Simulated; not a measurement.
CH4AlO2 at 11 levels of theory: results, times and hardware

CH4AlO2 has 8 atoms, and is taken here as neutral and with spin multiplicity 2. A run at the CCSD(T)/def2-SVP level (80 basis functions) needed 26 s, on 1 thread of an Intel Xeon Platinum 8259CL (Cascade Lake). Every run below took under a minute.

Neighbour distances: Al–O 1.70 to 1.75 Å, Al–C 1.94 Å, O–H 0.96 Å, C–H 1.10 Å. Single points, run with an electronic-structure code. Settings: def2-SVP (80 functions); unrestricted. Hardware for each run: 1 thread of an Intel Xeon Platinum 8259CL (Cascade Lake).

Method   Energy (hartree)  Correlation energy (hartree)  Wall time  Notes
PBE      −432.83277        –                             8.7 s
SVWN5    −430.67033        –                             6.0 s
r²SCAN   −433.06711        –                             15 s
HF       −431.67701        –                             6.3 s
B3LYP    −433.21449        –                             11 s
PBE0-D4  −432.87029        –                             9.9 s
ωB97M-V  −433.10468        –                             40 s
B2PLYP   −432.89550        –                             17 s       8 frozen orbitals
MP2      −432.20835        −0.53134                      6.3 s      8 frozen orbitals
RPA@PBE  −432.50376        −0.87703                      27 s       8 frozen orbitals
CCSD(T)  −432.25755        −0.58053                      26 s       8 frozen orbitals

No ratio to PBE is drawn for the higher levels, because of different settings or searches for a lower state. MP2 gives 92 % of the correlation energy of CCSD(T).

The CCSD(T) run was launched with:
    dft run molecule.yaml --threads 1 --pin off --max-ram 3480MiB --events-out events.jsonl --progress --plain --runs-dir runs

Each time is the wall time of a single run on a shared host, where other jobs can slow it. The times of the program are those of a development build of December 2026. Unless noted, its times include a search for a lower state from other starts. Results belong to these settings; their convergence is not shown here.
